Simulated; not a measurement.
# The cost of calculations on CH4BClSi

CH4BClSi has 8 atoms, and is taken here as neutral and with spin multiplicity 1. A run at the CCSD(T)/def2-TZVPP level (202 basis functions) needed 69 s, on 2 threads of an Arm Neoverse V2. Every run below took under five minutes.

Neighbour distances include: B–Cl 1.77 Å, Si–C 1.70 Å, B–Si 1.96 Å, C–H 1.08 Å. Single points, computed with an electronic-structure code. Settings: def2-TZVPP (202 functions). Each run used 2 threads of an Arm Neoverse V2.

| Method | Energy (hartree) | Correlation energy (hartree) | HOMO–LUMO gap (eV) | Wall time | Notes |
| --- | --- | --- | --- | --- | --- |
| PBE-D4 | −814.61673 | – | – | 2.7 s |  |
| r²SCAN-D4 | −814.94331 | – | – | 6.0 s |  |
| B3LYP-D4 | −815.09414 | – | – | 3.4 s |  |
| PBE0-D4 | −814.68570 | – | 4.56 | 3.8 s |  |
| ωB97M-V | −814.95729 | – | – | 11 s |  |
| CCSD(T) | −813.94318 | −0.66629 | – | 69 s | 12 frozen orbitals |

On like hardware and at like settings, r²SCAN-D4 took about 2.3 times as long as PBE-D4, ωB97M-V about 4.2 times and CCSD(T) about 26 times.

The CCSD(T) run was launched with `dft run in.yaml --threads 2 --pin off --events-out ev --progress --plain --max-ram 4352MiB`.

Times are wall-clock times, each measured once on a shared host, where other jobs can slow it. The times of the program are those of a development build of December 2026. Unless noted, its times include a search for a lower state from other starts. Results belong to these settings; their convergence is not shown here.
